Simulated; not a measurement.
# RhBi3: results and run times by method

The system is a crystal of composition RhBi3. A relaxation of cell and atoms at the r²SCAN level (8 atoms, 4×4×4 k mesh) took 88 s, on 1 thread of a virtual AMD Turin (Zen 5). Every run below took under five minutes.

Starting cell: 8 atoms, space group Pm-3n, edges of 6.095 Å, angles of 90°, 28.30 Å³ per atom. Relaxations of cell and atoms, computed with an electronic-structure code. Settings: no spin polarisation.

| Method | Basis | k mesh | Relaxed volume (Å³/atom) | Gap (eV) | Wall time | Hardware |
| --- | --- | --- | --- | --- | --- | --- |
| PBE | PAW, 420 eV | 6×6×6 | 26.54 | none | 1.8 min | 1 thread, Intel Xeon Platinum 8488C (Sapphire Rapids) |
| r²SCAN | PAW, 500 eV | 4×4×4 | 26.06 | none | 88 s | 1 thread, virtual AMD Turin (Zen 5) |

No cost ratio is given, since the runs differ in hardware and settings.

The r²SCAN run was launched with `dft run input.yaml --threads 1 --pin off --max-ram 3072MiB --backend cpu --events-out ev --progress --plain --runs-dir out`.

Each time is the wall time of a single run on a shared host, where other jobs can slow it. The times of the program are those of a development build of December 2026. Results belong to these settings; their convergence is not shown here.
